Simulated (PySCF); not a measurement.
# The cost of calculations on C7H5NO2

C7H5NO2 (SMILES Oc1coc2cnccc12) has 15 atoms, and is taken here as neutral and with spin multiplicity 1. An NMR calculation at the PBE0/pcSseg-1 level (195 basis functions) needed 29 s in PySCF, on 1 thread of an Arm Neoverse V2. Every run below took under a minute.

Neighbour distances include: C–O 1.35 to 1.36 Å, C–N 1.32 to 1.33 Å, C–C 1.36 to 1.43 Å, O–H 0.96 Å. NMR calculations, computed with PySCF 2.14.0 (with in-house routines). Settings: density fitting. Each run used 1 thread of an Arm Neoverse V2.

| Method | Basis | Mean C shielding (ppm) | Mean H shielding (ppm) | HOMO–LUMO gap (eV) | Wall time | Notes |
| --- | --- | --- | --- | --- | --- | --- |
| OPBE | pcSseg-1 (195 functions) | 56.9 | 23.97 | 3.54 | 19 s | continuum solvent, chloroform |
| revPBE | 6-31G-J (140 functions) | 55.7 | 25.60 | 3.57 | 14 s | continuum solvent, chloroform |
| PBE0 | pcSseg-1 (195 functions) | 48.3 | 24.27 | 5.44 | 29 s | also field gradients and fields on a grid |

No ratio to OPBE/pcSseg-1 is drawn for PBE0/pcSseg-1, since the runs differ in settings.

Each time is the wall time of a single run on a host shared with other jobs, which makes it rough. The results hold for the settings shown, and need not be converged.
